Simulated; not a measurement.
# How long does r²SCAN take for W18S35I?

The system is a supercell of composition W18S35I with a charge of +1 per cell. A run at the r²SCAN level (54 atoms, 3×3×2 k mesh) took 2.9 min, on 4 threads of an Arm Neoverse V2.

Starting cell: 54 atoms, edges of 9.540, 9.540 and 12.500 Å, angles of 90°, 90° and 120°, 18.24 Å³ per atom. Relaxation of the atoms, run with an electronic-structure code. Further output: populations and field gradients. Settings: plane waves to 420 eV with PAW; a 3×3×2 k mesh; no spin polarisation. PBE took 5.3 min on 4 threads of an Arm Neoverse V2. Result: gap 0.84 eV.

Cell: 54 atoms, edges of 9.540, 9.540 and 12.500 Å, angles of 90°, 90° and 120°, 18.24 Å³ per atom. Its atoms' positions may differ from those above. Single point with forces, stress, populations and field gradients, computed with an electronic-structure code. Settings: plane waves to 500 eV with PAW; a 3×3×2 k mesh; no spin polarisation. r²SCAN took 2.9 min on 4 threads of an Arm Neoverse V2. Result: gap 0.94 eV, largest force 0.272 eV/Å.

The r²SCAN run was launched with `dft run input.yaml --threads 4 --pin off --max-ram 8192MiB --backend cpu --events-out ev --progress --plain --runs-dir out`.

Each time is the wall time of a single run on a host shared with other jobs, which makes it rough. The program was a development build of December 2026, and later builds may differ in speed. Gaps lie between the cell's highest filled and lowest empty level on the k mesh. The results hold for the settings shown, and need not be converged.
